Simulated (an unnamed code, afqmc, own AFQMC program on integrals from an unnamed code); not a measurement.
# How long does AFQMC/CISD take for HBrCl?

HBrCl has 3 atoms, and is taken here as neutral and with spin multiplicity 2. A run at the AFQMC/CISD/cc-pVTZ level (91 basis functions) finished in 1.8 min in afqmc, on one NVIDIA H100 GPU and 2 threads of an AMD EPYC 7R13 (Zen 3), building on an earlier run.

Neighbour distances: Br–H 1.53 Å. No bond of normal length joins Cl and HBr, which come within 2.04 Å. The geometry need not be a minimum. Single points, computed with the unnamed code.

| Method | Basis | Energy (hartree) | Correlation energy (hartree) | Hardware | Notes |
| --- | --- | --- | --- | --- | --- |
| LDA | cc-pVDZ (50 functions) | −3029.80140 | – | 1 thread, Arm Neoverse V1 | unrestricted |
| PBE | cc-pVDZ (50 functions) | −3034.29747 | – | 1 thread, Arm Neoverse V1 | unrestricted |
| r²SCAN | cc-pVDZ (50 functions) | −3034.82360 | – | 1 thread, Arm Neoverse V1 | unrestricted |
| HF | cc-pVDZ (50 functions) | −3032.42684 | – | 1 thread, Arm Neoverse V1 | unrestricted |
| B3LYP | cc-pVDZ (50 functions) | −3034.91531 | – | 1 thread, Arm Neoverse V1 | unrestricted |
| PBE0 | cc-pVDZ (50 functions) | −3034.41674 | – | 1 thread, Arm Neoverse V1 | unrestricted |
| ωB97M-V | cc-pVDZ (50 functions) | −3034.69042 | – | 1 thread, Arm Neoverse V1 | unrestricted |
| B2PLYP | cc-pVDZ (50 functions) | −3034.28558 | – | 1 thread, Arm Neoverse V1 | 19 frozen orbitals; unrestricted |
| MP2 | def2-SVP (55 functions) | −3032.23678 | −0.24971 | 1 thread, Arm Neoverse V1 | 19 frozen orbitals; restricted open-shell; no search from other starts; also forces |
| RPA@PBE | cc-pVDZ (50 functions) | −3032.83609 | −0.47103 | 1 thread, Arm Neoverse V1 | 19 frozen orbitals; unrestricted |
| MRCISD+Q(3,3) | cc-pVDZ (50 functions) | −3032.70302 | – | 1 thread, Arm Neoverse V1 | frozen core; restricted open-shell |
| CCSD | cc-pVDZ (50 functions) | −3032.71082 | −0.28398 | 1 thread, Arm Neoverse V1 | 14 frozen orbitals; unrestricted |
| CCSD(T) | cc-pVDZ (50 functions) | −3032.70279 | −0.27594 | 1 thread, Arm Neoverse V1 | 19 frozen orbitals; unrestricted |
| CCSD(T) | def2-QZVPP (189 functions) | −3032.95786 | −0.43165 | 1 × NVIDIA H100 + 1 thread, AMD EPYC 7R13 (Zen 3) | 19 frozen orbitals; unrestricted |
| CCSDT(Q) | cc-pVDZ (50 functions) | −3032.70369 | −0.27684 | 1 thread, Arm Neoverse V1 | 19 frozen orbitals; unrestricted |

No ratio to PBE/cc-pVDZ is drawn for the higher levels, because of different hardware or settings or searches for a lower state. CCSDT(Q)/cc-pVDZ lies 0.90 millihartree below CCSD(T)/cc-pVDZ.

The geometry is the same as above. Single point, run with afqmc (an in-house AFQMC program). Settings: cc-pVTZ (91 functions); unrestricted; 15 correlated electrons; integrals made beforehand. AFQMC/CISD (phaseless, with the CISD trial state; statistical error 0.20 millihartree; time includes a release of the constraint) took 1.8 min on one NVIDIA H100 GPU and 2 threads of an AMD EPYC 7R13 (Zen 3). Result: energy −3032.91230 hartree.

The AFQMC/CISD/cc-pVTZ run was launched with `afqmc ham --method phaseless --trial cisd --walkers 2500 --populations 20 --least-time 60 --time-step 0.005 --steps-per-block 50 --equilibration-blocks 28 --max-blocks 4000 --target-error 0.00023 --factor-cut 1e-05 --start spin_pure --seed 3724 --release-times 0.24,0.51,0.99,1.5 --release-step 0.03 --release-every 4 --taylor-order 6`.

Each time is the wall time of a single run on a shared host, where other jobs can slow it. Other jobs may have used the GPU too. The unnamed code was a development build of December 2026. The results hold for the settings shown, and need not be converged.
